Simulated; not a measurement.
# LiAlH4 at 5 levels of theory: results, times and hardware

The system is a crystal of composition LiAlH4. A run at the HSE06 level (12 atoms, 4×4×4 k mesh) needed 37 s, on one NVIDIA H100 GPU and 2 threads of an AMD EPYC 7R13 (Zen 3).

Cell: 12 atoms, space group I4_1/a, edges of 6.027 Å, angles of 135.7°, 135.7° and 64.4°, 8.77 Å³ per atom. Single points with forces, stress and bands on a path, run with an electronic-structure code. Settings: no spin polarisation. Hardware for each run: one NVIDIA H100 GPU and 2 threads of an AMD EPYC 7R13 (Zen 3).

| Method | Basis | k mesh | Gap (eV) | Pressure (GPa) | Largest force (eV/Å) | Wall time | Notes |
| --- | --- | --- | --- | --- | --- | --- | --- |
| PBE | PAW, 420 eV | 8×8×8 | 3.98 | 1.2 | 0.127 | 9.3 s |  |
| r²SCAN | PAW, 500 eV | 8×8×8 | 4.51 | 0.3 | 0.027 | 11 s | also fields on a grid |
| HSE06 | PAW, 420 eV | 4×4×4 | 5.05 | 0.3 | 0.028 | 37 s |  |
| PBE0 | PAW, 420 eV | 4×4×4 | 5.78 | 0.3 | 0.025 | 46 s |  |

No ratio to PBE is drawn for r²SCAN, HSE06 or PBE0, since the runs differ in settings.

Starting cell: 12 atoms, space group I4_1/a, edges of 5.866 Å, angles of 135.2°, 135.2° and 65.2°, 8.22 Å³ per atom. Relaxation of cell and atoms, run with an electronic-structure code. Settings: plane waves to 500 eV with PAW; an 8×8×8 k mesh; no spin polarisation. r²SCAN+rVV10 took 23 s on one NVIDIA H100 GPU and 2 threads of an AMD EPYC 7R13 (Zen 3). Result: relaxed volume 8.77 Å³/atom, gap 4.46 eV.

Each time is the wall time of a single run on a host shared with other jobs, which makes it rough. Other jobs may have used the GPU too. The times of the program are those of a development build of December 2026. Gaps are read on the k mesh, which can miss the band edges. The results hold for the settings shown, and need not be converged.
